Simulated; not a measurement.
The cost of calculations on C3H4F3NS

C3H4F3NS (SMILES N=C(S)CC(F)(F)F) has 12 atoms, and is taken here as neutral and with spin multiplicity 1. A run at the CCSD(T)/def2-SVP level (136 basis functions) needed 60 s, on 2 threads of an Arm Neoverse V2. Every run below took under five minutes.

Neighbour distances include: C–S 1.78 Å, C–F 1.34 to 1.35 Å, C–N 1.27 Å, C–C 1.51 to 1.53 Å. Single points, run with an electronic-structure code. Each run used 2 threads of an Arm Neoverse V2.

Method   Basis                       Energy (hartree)  Correlation energy (hartree)  Wall time  Notes
MP2      def2-TZVPP (315 functions)  −868.04302        −1.60388                      16 s       12 frozen orbitals
CCSD(T)  def2-SVP (136 functions)    −867.05856        −1.32676                      60 s       12 frozen orbitals

No ratio is drawn from the two times, since the runs differ in settings.

Another geometry was used too. Neighbour distances include: C–S 1.75 Å, C–F 1.34 Å, C–N 1.25 Å, C–C 1.52 Å. Single point, run with an electronic-structure code. Settings: def2-SVP (136 functions); no search from other starts. r²SCAN-D4 took 3.6 s on 2 threads of an Arm Neoverse V2. Result: energy −868.47263 hartree, HOMO–LUMO gap 5.13 eV.

The CCSD(T)/def2-SVP run was launched with:
    dft run input.yaml --threads 2 --pin off --max-ram 5220MiB --events-out events.jsonl --progress --plain --runs-dir runs

Times are wall-clock times, each measured once on a host shared with other jobs, which makes it rough. The times of the program are those of a development build of December 2026. Unless noted, its times include a search for a lower state from other starts. Results belong to these settings; their convergence is not shown here.
